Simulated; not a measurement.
# What LDA and CCSD(T) cost for C2H8AlClO

C2H8AlClO (SMILES [CH3][Al-]([CH3])([OH2+])[Cl]) has 13 atoms, and is taken here as neutral and with spin multiplicity 1. A run at the CCSD(T)/def2-TZVPP level (289 basis functions) finished in 6.2 min, on 4 threads of an Intel Xeon at 2.5 GHz. Every run below took under ten minutes.

Neighbour distances include: Al–Cl 2.17 Å, Al–O 2.02 Å, Al–C 1.95 to 1.96 Å, O–H 0.96 to 0.97 Å. Single points, computed with an electronic-structure code. Each one ran with 4 threads of an Intel Xeon at 2.5 GHz.

| Method | Basis | Energy (hartree) | Correlation energy (hartree) | HOMO–LUMO gap (eV) | Dipole (D) | Wall time | Notes |
| --- | --- | --- | --- | --- | --- | --- | --- |
| LDA | def2-TZVPP (289 functions) | −855.22357 | – | 4.80 | – | 8.1 s |  |
| revPBE-D4 | def2-TZVPP (289 functions) | −858.92231 | – | 4.85 | – | 13 s |  |
| B97M-V | def2-TZVPP (289 functions) | −858.89445 | – | 5.40 | – | 24 s |  |
| r²SCAN-D4 | def2-TZVPP (289 functions) | −858.94986 | – | 5.74 | 4.14 | 16 s | also forces |
| HSE06-D4 | def2-TZVPP (289 functions) | −858.62684 | – | 6.20 | – | 15 s |  |
| PBE0-D4 | def2-TZVPP (289 functions) | −858.65004 | – | 6.97 | – | 13 s |  |
| r²SCANh-D4 | def2-TZVPP (289 functions) | −858.94018 | – | 6.48 | – | 20 s |  |
| PBE-QIDH | def2-TZVPP (289 functions) | −858.45604 | – | – | – | 23 s | 13 frozen orbitals |
| MP2 | def2-QZVPP (551 functions) | −857.87152 | −0.96191 | – | – | 1.8 min | 13 frozen orbitals |
| RPA@PBE | def2-TZVPP (289 functions) | −858.30867 | −1.47852 | – | – | 13 s | 13 frozen orbitals |
| CCSD(T) | def2-TZVPP (289 functions) | −857.86347 | −0.98130 | – | – | 6.2 min | 13 frozen orbitals |

With matching settings and hardware, PBE-QIDH/def2-TZVPP took about as long as B97M-V/def2-TZVPP, RPA@PBE/def2-TZVPP about 0.54 times as long and CCSD(T)/def2-TZVPP about 16 times as long. A ratio under one can come from fewer iterations or a quieter host. No ratio to B97M-V/def2-TZVPP is drawn for MP2/def2-QZVPP, since the runs differ in settings.

The CCSD(T)/def2-TZVPP run was launched with `dft run in.yaml --threads 4 --pin off --events-out ev --progress --plain --max-ram 10444MiB`.

Times are wall-clock times, each measured once on a host shared with other jobs, which makes it rough. The program was a development build of December 2026, and later builds may differ in speed. Unless noted, its times include a search for a lower state from other starts. Results belong to these settings; their convergence is not shown here.
